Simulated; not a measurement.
# Ni2Cu at 2 levels of theory: results, times and hardware

The system is a crystal of composition Ni2Cu. A run at the r²SCAN level (6 atoms, 18×18×4 k mesh) needed 5.4 min, on 4 threads of an Intel Xeon 6975P-C (Granite Rapids). Every run below took under ten minutes.

Cell: 6 atoms, space group P6_3/mmc, edges of 2.500, 2.500 and 12.441 Å, angles of 90°, 90° and 120°, 11.22 Å³ per atom. Single points with forces, stress and populations, computed with an electronic-structure code. Settings: spin-polarised. Each run used 4 threads of an Intel Xeon 6975P-C (Granite Rapids).
- PBE (plane waves to 420 eV with PAW; 6×6×2 mesh): 3.3 s; no gap, pressure 0.2 GPa, largest force 0.072 eV/Å, net moment 2.13 μB
- r²SCAN (plane waves to 500 eV with PAW; 18×18×4 mesh; also bands on a path, DOS, Bader charges and fields on a grid): 5.4 min; no gap, pressure −6.3 GPa, largest force 0.195 eV/Å, net moment 2.81 μB

No ratio is drawn from the two times, since the runs differ in settings.

The r²SCAN run was launched with `dft run input.yaml --threads 4 --pin off --max-ram 8192MiB --backend cpu --events-out ev --progress --plain --runs-dir out`.

Each time is the wall time of a single run on a host shared with other jobs, which makes it rough. The times of the program are those of a development build of December 2026. With spin, its times can include a search for a lower state. The 6×6×2 mesh is coarse, and a denser one would cost more. Some runs may not have reached the lowest state. Results belong to these settings; their convergence is not shown here.
